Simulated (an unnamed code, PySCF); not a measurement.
# How long does CCSD(T) take for C4H6S?

C4H6S (SMILES C=C(C)C=S) has 11 atoms, and is taken here as neutral and with spin multiplicity 1. A run at the CCSD(T)/def2-TZVPP level (250 basis functions) took 2.3 min in the unnamed code, on 4 threads of an Arm Neoverse V1.

Neighbour distances: C–S 1.62 Å, C–C 1.34 to 1.49 Å, C–H 1.08 to 1.09 Å. Single points, computed with the unnamed code. Each one ran with 4 threads of an Arm Neoverse V1.

| Method | Basis | Energy (hartree) | Correlation energy (hartree) | HOMO–LUMO gap (eV) | Dipole (D) | Wall time | Notes |
| --- | --- | --- | --- | --- | --- | --- | --- |
| PBE-D4 | def2-TZVPP (250 functions) | −553.88748 | – | 1.77 | 2.67 | 2.5 s | also forces |
| r²SCAN-D4 | def2-TZVPP (250 functions) | −554.13954 | – | 2.05 | 2.84 | 4.9 s | also forces |
| B3LYP-D4 | def2-TZVPP (250 functions) | −554.30138 | – | 3.43 | 2.72 | 4.6 s | also forces |
| PBE0-D4 | def2-TZVPP (250 functions) | −553.93480 | – | 3.85 | – | 2.9 s |  |
| ωB97X-V | def2-TZVPP (250 functions) | −554.15024 | – | 8.34 | – | 7.5 s |  |
| B2PLYP | def2-TZVPP (250 functions) | −553.99047 | – | – | – | 6.5 s | 9 frozen orbitals |
| MP2 | def2-QZVPP (478 functions) | −553.42803 | −0.88292 | – | – | 27 s | 9 frozen orbitals |
| CCSD(T) | def2-TZVPP (250 functions) | −553.44117 | −0.91416 | – | – | 2.3 min | 9 frozen orbitals |

With matching settings and hardware, r²SCAN-D4/def2-TZVPP took about 2.0 times as long as PBE-D4/def2-TZVPP, and B3LYP-D4/def2-TZVPP about 1.9 times. No ratio to PBE-D4/def2-TZVPP is drawn for the other higher levels, since the runs differ in settings.

Neighbour distances: C–S 1.62 Å, C–C 1.34 to 1.49 Å, C–H 1.08 to 1.09 Å. Single points, run with PySCF 2.14.0. Each one ran with 1 thread of an Intel Xeon 6975P-C (Granite Rapids).

| Method | Basis | Energy (hartree) | Correlation energy (hartree) | HOMO–LUMO gap (eV) | Dipole (D) | Notes |
| --- | --- | --- | --- | --- | --- | --- |
| BLYP | def2-SVP (104 functions) | −553.86372 | – | 1.75 | 2.38 | also forces |
| HF | def2-SVP (104 functions) | −552.21727 | – | 10.36 | 2.97 | also forces |
| B3LYP | def2-SVP (104 functions) | −553.97063 | – | 3.43 | 2.49 | also forces |
| MP2 | def2-TZVP (197 functions) | −553.33253 | −0.80763 | – | – | 9 frozen orbitals; also forces |
| CCSD(T) | 6-31G (61 functions) | −552.82177 | −0.47479 | – | – | 9 frozen orbitals |

The CCSD(T)/def2-TZVPP run was launched with `dft run in.yaml --threads 4 --pin off --events-out ev --progress --plain --max-ram 10444MiB`.

Times are wall-clock times, each measured once on a host shared with other jobs, which makes it rough. The unnamed code was a development build of December 2026, and later builds may differ in speed. Unless noted, its times include a search for a lower state from other starts. The results hold for the settings shown, and need not be converged.
